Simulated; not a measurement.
# Timings for Hf: PBE, r²SCAN and more

The system is a periodic cell of composition Hf. A run at the r²SCAN level (36 atoms, 2×2×2 k mesh) needed 4.9 s, on one NVIDIA H100 GPU and 2 threads of an AMD EPYC 7R13 (Zen 3). Every run below took under ten seconds.

Cell: 36 atoms, space group P6_3/mmc, edges of 9.617, 9.617 and 10.122 Å, angles of 90°, 90° and 120°, 22.52 Å³ per atom. Single points with forces and stress, computed with an electronic-structure code. Settings: a 2×2×2 k mesh; no spin polarisation. Hardware for each run: one NVIDIA H100 GPU and 2 threads of an AMD EPYC 7R13 (Zen 3).

| Method | Basis | Gap (eV) | Pressure (GPa) | Wall time |
| --- | --- | --- | --- | --- |
| LDA | PAW (an earlier set), 420 eV | none | −8.2 | 2.9 s |
| PBE | PAW (an earlier set), 420 eV | none | 0.3 | 3.4 s |
| r²SCAN | PAW (an earlier set), 500 eV | none | −0.3 | 4.9 s |

No ratio to PBE is drawn for r²SCAN, since the runs differ in settings.

Times are wall-clock times, each measured once on a shared host, where other jobs can slow it. Other jobs may have used the GPU too. The program was a development build of December 2026, and later builds may differ in speed. The results hold for the settings shown, and need not be converged.
